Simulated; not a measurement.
# C2H4FGa: results and run times by method

C2H4FGa has 8 atoms, and is taken here as neutral and with spin multiplicity 1. A run at the CCSD(T)/def2-TZVPP level (197 basis functions) finished in 85 s, on 2 threads of an AMD EPYC 7B13 (Zen 3). Every run below took under five minutes.

Neighbour distances: C–F 1.34 Å, C–C 1.33 Å, Ga–H 1.68 Å, C–H 1.08 Å. No bond of normal length joins C2H3F and GaH, which come within 2.61 Å. Single points, computed with an electronic-structure code. Each one ran with 2 threads of an AMD EPYC 7B13 (Zen 3).

| Method | Basis | Energy (hartree) | Correlation energy (hartree) | HOMO–LUMO gap (eV) | Dipole (D) | Wall time | Notes |
| --- | --- | --- | --- | --- | --- | --- | --- |
| BLYP-D4 | def2-TZVPP (197 functions) | −2103.37056 | – | 2.58 | – | 2.1 s |  |
| revPBE-D4 | def2-TZVPP (197 functions) | −2103.14854 | – | 2.65 | – | 2.2 s |  |
| B97M-V | def2-TZVPP (197 functions) | −2102.91866 | – | 2.83 | – | 9.0 s |  |
| r²SCAN-D4 | def2-TZVPP (197 functions) | −2103.21835 | – | 2.98 | 1.61 | 4.5 s | also forces |
| HSE06-D4 | def2-TZVPP (197 functions) | −2102.86876 | – | 3.51 | – | 3.3 s |  |
| PBE0-D4 | def2-TZVPP (197 functions) | −2102.87827 | – | 4.27 | – | 2.9 s |  |
| r²SCAN0-D4 | def2-TZVPP (197 functions) | −2103.16762 | – | 4.50 | – | 4.9 s |  |
| B2PLYP | def2-TZVPP (197 functions) | −2102.82945 | – | – | – | 6.0 s | 12 frozen orbitals |
| MP2 | def2-QZVPP (380 functions) | −2101.88998 | −1.08606 | – | – | 22 s | 12 frozen orbitals |
| RPA@PBE | def2-TZVPP (197 functions) | −2101.95805 | −1.26472 | – | – | 5.5 s | 12 frozen orbitals |
| CCSD(T) | def2-TZVPP (197 functions) | −2101.60451 | −0.84856 | – | – | 85 s | 12 frozen orbitals |

On like hardware and at like settings, B2PLYP/def2-TZVPP took about 2.9 times as long as BLYP-D4/def2-TZVPP, RPA@PBE/def2-TZVPP about 2.7 times and CCSD(T)/def2-TZVPP about 41 times. No ratio to BLYP-D4/def2-TZVPP is drawn for r²SCAN-D4/def2-TZVPP or MP2/def2-QZVPP, since the runs differ in settings.

The CCSD(T)/def2-TZVPP run was launched with `dft run in.yaml --threads 2 --pin off --events-out ev --progress --plain --max-ram 4352MiB`.

Times are wall-clock times, each measured once on a host shared with other jobs, which makes it rough. The times of the program are those of a development build of December 2026. Unless noted, its times include a search for a lower state from other starts. The results hold for the settings shown, and need not be converged.
